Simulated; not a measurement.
# What PBE and CCSD(T) cost for AlSiH5O2Cl

AlSiH5O2Cl has 10 atoms, and is taken here as neutral and with spin multiplicity 2. A run at the CCSD(T)/def2-TZVPP level (258 basis functions) needed 8.0 s, on one NVIDIA H100 GPU and 4 threads of an AMD EPYC 7R13 (Zen 3). Every run below took under five minutes.

Neighbour distances include: Al–Cl 2.13 Å, Si–O 1.66 Å, Al–O 1.85 to 1.88 Å, Si–H 1.48 Å. The geometry comes from a search for a transition state. Single points, computed with an electronic-structure code. Settings: unrestricted.

| Method | Basis | Energy (hartree) | Correlation energy (hartree) | Wall time | Hardware | Notes |
| --- | --- | --- | --- | --- | --- | --- |
| LDA | def2-TZVPP (258 functions) | −1141.01585 | – | 1.7 s | 4 threads, AMD EPYC 7R13 (Zen 3) |  |
| PBE-D4 | def2-TZVPP (258 functions) | −1145.18015 | – | 2.9 s | 4 threads, AMD EPYC 7R13 (Zen 3) |  |
| B97M-V | def2-TZVPP (258 functions) | −1145.50807 | – | 10 s | 4 threads, AMD EPYC 7R13 (Zen 3) |  |
| r²SCAN-D4 | def2-TZVPP (258 functions) | −1145.66503 | – | 6.5 s | 4 threads, AMD EPYC 7R13 (Zen 3) |  |
| HF | STO-3G (42 functions) | −1129.90300 | – | 0.25 s | 4 threads, AMD EPYC 7R13 (Zen 3) |  |
| B3LYP-D4 | def2-TZVPP (258 functions) | −1145.88979 | – | 5.5 s | 4 threads, AMD EPYC 7R13 (Zen 3) |  |
| PBE0-D4 | def2-TZVPP (258 functions) | −1145.26953 | – | 6.5 s | 4 threads, AMD EPYC 7R13 (Zen 3) |  |
| ωB97M-V | def2-TZVPP (258 functions) | −1145.69845 | – | 12 s | 4 threads, AMD EPYC 7R13 (Zen 3) |  |
| B2PLYP | def2-TZVPP (258 functions) | −1145.35117 | – | 7.0 s | 4 threads, AMD EPYC 7R13 (Zen 3) | 17 frozen orbitals |
| MP2 | def2-QZVPP (474 functions) | −1144.22603 | −0.95288 | 3.6 s | 1 × NVIDIA H100 + 4 threads, AMD EPYC 7R13 (Zen 3) | 17 frozen orbitals |
| RPA@PBE | def2-TZVPP (258 functions) | −1144.60640 | −1.44211 | 6.0 s | 4 threads, AMD EPYC 7R13 (Zen 3) | 17 frozen orbitals |
| CCSD(T) | def2-TZVPP (258 functions) | −1144.18857 | −0.95267 | 8.0 s | 1 × NVIDIA H100 + 4 threads, AMD EPYC 7R13 (Zen 3) | 17 frozen orbitals |

No ratio to PBE-D4/def2-TZVPP is drawn for the higher levels, because of different hardware or settings or searches for a lower state.

Neighbour distances at the start include: Al–Cl 2.14 Å, Si–O 1.69 Å, Al–O 1.77 to 1.96 Å, Si–H 1.47 to 1.48 Å. Geometry optimisation, computed with an electronic-structure code. Settings: def2-TZVP (203 functions); unrestricted. PBE0-D4 took 68 s on one NVIDIA H100 GPU and 4 threads of an AMD EPYC 7R13 (Zen 3). Result: energy −1145.27627 hartree, dipole 3.51 D.

The CCSD(T)/def2-TZVPP run was launched with `dft run in.yaml --threads 4 --pin off --events-out ev --progress --plain --max-ram 66560MiB --backend cuda --devices 0, --max-vram 37GiB`.

Times are wall-clock times, each measured once on a shared host, where other jobs can slow it. Other jobs may have used the GPU too. The times of the program are those of a development build of December 2026. Unless noted, its times include a search for a lower state from other starts. Results belong to these settings; their convergence is not shown here.
